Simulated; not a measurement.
# How long does CCSD(T) take for C2H2AlO?

C2H2AlO (SMILES [CH]1[CH]2[O][Al]12) has 6 atoms, and is taken here as neutral and with spin multiplicity 2. A run at the CCSD(T)/def2-SVP level (70 basis functions) needed 13 s, on 1 thread of an Intel Xeon at 2.5 GHz (Skylake/Cascade Lake). Every run below took under a minute.

Neighbour distances include: Al–O 1.83 Å, Al–C 1.93 to 2.18 Å, C–O 1.35 Å, C–C 1.36 Å. Single points, run with an electronic-structure code. Settings: unrestricted. Each run used 1 thread of an Intel Xeon at 2.5 GHz (Skylake/Cascade Lake).

| Method | Basis | Energy (hartree) | Correlation energy (hartree) | Dipole (D) | Wall time | Notes |
| --- | --- | --- | --- | --- | --- | --- |
| PBE0 | def2-TZVPD (175 functions) | −394.80196 | – | 1.31 | 23 s | also forces |
| MP2 | def2-TZVPP (163 functions) | −394.30392 | −0.59527 | – | 31 s | 8 frozen orbitals |
| CCSD(T) | def2-SVP (70 functions) | −393.96095 | −0.52142 | – | 13 s | 8 frozen orbitals |

No ratio to PBE0/def2-TZVPD is drawn for MP2/def2-TZVPP or CCSD(T)/def2-SVP, since the runs differ in settings.

Another geometry was used too. Neighbour distances include: Al–O 1.75 Å, Al–C 2.01 to 2.18 Å, C–O 1.37 Å, C–C 1.34 Å. Single point, computed with an electronic-structure code. Settings: def2-SVP (70 functions); unrestricted; no search from other starts. r²SCAN-D4 took 8.8 s on 1 thread of an Intel Xeon at 2.5 GHz (Skylake/Cascade Lake). Result: energy −394.71248 hartree.

A busy host probably lengthened the run of r²SCAN-D4.

The CCSD(T)/def2-SVP run was launched with `dft run input.yaml --threads 1 --pin off --max-ram 2610MiB --events-out events.jsonl --progress --plain --runs-dir runs`.

Times are wall-clock times, each measured once on a shared host, where other jobs can slow it. The program was a development build of December 2026, and later builds may differ in speed. Unless noted, its times include a search for a lower state from other starts. Results belong to these settings; their convergence is not shown here.
